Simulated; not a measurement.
C2H3BO at 6 levels of theory: results, times and hardware

C2H3BO has 7 atoms, and is taken here as neutral and with spin multiplicity 1. A run at the CCSD(T)/def2-TZVPP level (166 basis functions) took 21 s, on 2 threads of an Arm Neoverse V2.

Neighbour distances: C–O 1.37 Å, B–O 1.29 Å, C–C 1.32 Å, C–H 1.08 Å. Single points, run with an electronic-structure code. Settings: def2-TZVPP (166 functions). Each run used 2 threads of an Arm Neoverse V2.

Method     Energy (hartree)  Correlation energy (hartree)  HOMO–LUMO gap (eV)  Wall time  Notes
PBE-D4     −177.86069        –                             –                   1.1 s
r²SCAN-D4  −177.97831        –                             –                   2.5 s
B3LYP-D4   −178.10144        –                             –                   1.4 s
PBE0-D4    −177.87081        –                             6.03                1.4 s
ωB97M-V    −178.02242        –                             –                   4.7 s
CCSD(T)    −177.71756        −0.67696                      –                   21 s       4 frozen orbitals

On like hardware and at like settings, r²SCAN-D4 took about 2.2 times as long as PBE-D4, ωB97M-V about 4.2 times and CCSD(T) about 19 times.

The CCSD(T) run was launched with:
    dft run in.yaml --threads 2 --pin off --events-out ev --progress --plain --max-ram 4352MiB

Each time is the wall time of a single run on a shared host, where other jobs can slow it. The times of the program are those of a development build of December 2026. Unless noted, its times include a search for a lower state from other starts. The results hold for the settings shown, and need not be converged.
